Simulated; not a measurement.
# What r²SCAN and PBE0 cost for B2H2Br2F2

B2H2Br2F2 (SMILES F[B-]1(F)[Br+][BH2-][Br+]1) has 8 atoms, and is taken here as neutral and with spin multiplicity 3, which need not be its ground state. A run at the PBE0/def2-SVPD level (184 basis functions) needed 34 s, on 2 threads of an Arm Neoverse V1. Every run below took under a minute.

Neighbour distances: B–Br 2.10 to 2.14 Å, B–F 1.32 Å, B–H 1.20 Å. Single point, run with an electronic-structure code. Settings: def2-SVPD (184 functions); unrestricted. PBE0 took 34 s on 2 threads of an Arm Neoverse V1. Result: energy −5397.20369 hartree.

Another geometry was used too. Neighbour distances: B–Br 2.09 to 2.12 Å, B–F 1.32 Å, B–H 1.17 Å. Single point, run with an electronic-structure code. Settings: def2-SVP (130 functions); unrestricted; no search from other starts. r²SCAN-D4 took 6.3 s on 2 threads of an Arm Neoverse V1. Result: energy −5397.90542 hartree.

The PBE0/def2-SVPD run was launched with `dft run input.yaml --threads 2 --pin off --max-ram 6090MiB --events-out events.jsonl --progress --plain --runs-dir runs`.

Times are wall-clock times, each measured once on a host shared with other jobs, which makes it rough. The program was a development build of December 2026, and later builds may differ in speed. Unless noted, its times include a search for a lower state from other starts. Results belong to these settings; their convergence is not shown here.
